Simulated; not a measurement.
Timings for C3H5BO: LDA, CCSD(T) and more

C3H5BO (SMILES CC#CBO) has 10 atoms, and is taken here as neutral and with spin multiplicity 1. A run at the CCSD(T)/def2-TZVPP level (225 basis functions) needed 44 s, on 2 threads of an AMD EPYC 9R45 (Zen 5). Every run below took under a minute.

Neighbour distances include: B–O 1.36 Å, C–C 1.21 to 1.45 Å, B–C 1.52 Å, O–H 0.96 Å. Single points, run with an electronic-structure code. Hardware for each run: 2 threads of an AMD EPYC 9R45 (Zen 5).

Method      Basis                       Energy (hartree)  Correlation energy (hartree)  HOMO–LUMO gap (eV)  Dipole (D)  Wall time  Notes
LDA         def2-TZVPP (225 functions)  −215.56323        –                             4.40                –           0.65 s
revPBE-D4   def2-TZVPP (225 functions)  −217.43935        –                             4.53                –           1.0 s
B97M-V      def2-TZVPP (225 functions)  −217.47910        –                             5.04                –           3.8 s
r²SCAN      def2-TZVPP (225 functions)  −217.35751        –                             –                   0.60        2.1 s      also forces
HSE06-D4    def2-TZVPP (225 functions)  −217.21350        –                             5.85                –           1.5 s
PBE0-D4     def2-TZVPP (225 functions)  −217.22584        –                             6.63                –           1.1 s
r²SCAN0-D4  def2-TZVPP (225 functions)  −217.33286        –                             6.94                –           1.9 s
B2PLYP      def2-TZVPP (225 functions)  −217.30965        –                             –                   –           2.5 s      5 frozen orbitals
MP2         def2-QZVPP (435 functions)  −217.03010        −0.86291                      –                   –           9.5 s      5 frozen orbitals
RPA@PBE     def2-TZVPP (225 functions)  −217.41081        −1.30195                      –                   –           2.5 s      5 frozen orbitals
CCSD(T)     def2-TZVPP (225 functions)  −217.02892        −0.87148                      –                   –           44 s       5 frozen orbitals

At the same numerical settings on the same kind of machine, B2PLYP/def2-TZVPP took about 2.5 times as long as revPBE-D4/def2-TZVPP, RPA@PBE/def2-TZVPP about 2.5 times and CCSD(T)/def2-TZVPP about 44 times. No ratio to revPBE-D4/def2-TZVPP is drawn for r²SCAN/def2-TZVPP or MP2/def2-QZVPP, since the runs differ in settings.

The CCSD(T)/def2-TZVPP run was launched with:
    dft run in.yaml --threads 2 --pin off --events-out ev --progress --plain --max-ram 4352MiB

Times are wall-clock times, each measured once on a host shared with other jobs, which makes it rough. The times of the program are those of a development build of December 2026. Unless noted, its times include a search for a lower state from other starts. The results hold for the settings shown, and need not be converged.
